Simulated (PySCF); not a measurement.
# The cost of calculations on GeClF3

The system is GeClF3 in a periodic box. A run at the G₀W₀@PBE0 level (5 atoms, 1×1×1 k mesh) needed 25 s in PySCF, on 2 threads of an Intel Xeon at 2.7 GHz, building on an earlier run. Every run below took under a minute.

Cell: 5 atoms, edges of 12.000 Å, angles of 90°. Single points, run with PySCF 2.14.0. Settings: Gaussian basis def2-svp (all-electron); a 1×1×1 k mesh; no spin polarisation; integrals read from an earlier run. Each one ran with 2 threads of an Intel Xeon at 2.7 GHz.
- RPA@PBE (17 frozen bands; time includes a second solve with a finite-size correction): 38 s; correlation energy −7.037 eV/atom
- G₀W₀@PBE0 (17 frozen bands): 25 s; gap 14.51 eV

No cost ratio is given, because of a start from an earlier run. The 14.51 eV of G₀W₀@PBE0 is a quasiparticle gap; its starting point has 8.96 eV.

The G₀W₀@PBE0 run was launched with `OMP_NUM_THREADS=2 python -u run.py > log`.

Each time is the wall time of a single run on a host shared with other jobs, which makes it rough. Gaps lie between the cell's highest filled and lowest empty level on the k mesh. The results hold for the settings shown, and need not be converged.
